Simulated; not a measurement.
Timings for TaH2: PBE and r²SCAN

The system is a crystal of composition TaH2. A relaxation of cell and atoms at the r²SCAN level (3 atoms, 18×18×18 k mesh) took 9.7 s, on 1 thread of an AMD EPYC 9R45 (Zen 5). Every run below took under a minute.

Starting cell: 3 atoms, space group Fm-3m, edges of 3.193 Å, angles of 60°, 7.67 Å³ per atom. Relaxations of cell and atoms, computed with an electronic-structure code. Settings: an 18×18×18 k mesh; no spin polarisation.

Method      Basis        Relaxed volume (Å³/atom)  Gap (eV)  Wall time  Hardware
PBE-D3(BJ)  PAW, 420 eV  7.54                      none      16 s       1 thread, Arm Neoverse V2
r²SCAN      PAW, 500 eV  7.65                      none      9.7 s      1 thread, AMD EPYC 9R45 (Zen 5)

No ratio is drawn from the two times, since the runs differ in hardware and settings.

The r²SCAN run was launched with:
    dft run input.yaml --threads 1 --pin off --max-ram 2560MiB --backend cpu --events-out ev --progress --plain --runs-dir out

Times are wall-clock times, each measured once on a shared host, where other jobs can slow it. The program was a development build of December 2026, and later builds may differ in speed. Results belong to these settings; their convergence is not shown here.
